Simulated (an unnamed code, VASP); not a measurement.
# How long does r²SCAN take for BaBe?

The system is a crystal of composition BaBe. A relaxation of cell and atoms at the r²SCAN level (2 atoms, 6×6×6 k mesh) took 15 s in the unnamed code, on 1 thread of an Arm Neoverse V1.

Starting cell: 2 atoms, space group Pm-3m, edges of 3.227 Å, angles of 90°, 16.80 Å³ per atom. Relaxation of cell and atoms, run with the unnamed code. Settings: plane waves to 500 eV with PAW; a 6×6×6 k mesh; no spin polarisation. r²SCAN took 15 s on 1 thread of an Arm Neoverse V1. Result: relaxed volume 31.33 Å³/atom, no gap.

Starting cell: 2 atoms, space group Pm-3m, edges of 3.941 Å, angles of 90°, 30.61 Å³ per atom. Relaxation of cell and atoms, computed with VASP 6.6.1. Settings: plane waves to 600 eV with PAW (Ba_sv, Be); a 10×10×10 k mesh; no spin polarisation; PBE. Result: relaxed volume 31.03 Å³/atom, no gap.

A busy host probably lengthened the run of PBE.

The r²SCAN run was launched with `dft run input.yaml --threads 1 --pin off --max-ram 2560MiB --backend cpu --events-out ev --progress --plain --runs-dir out`.

Times are wall-clock times, each measured once on a host shared with other jobs, which makes it rough. The times of the unnamed code are those of a development build of December 2026. The results hold for the settings shown, and need not be converged.
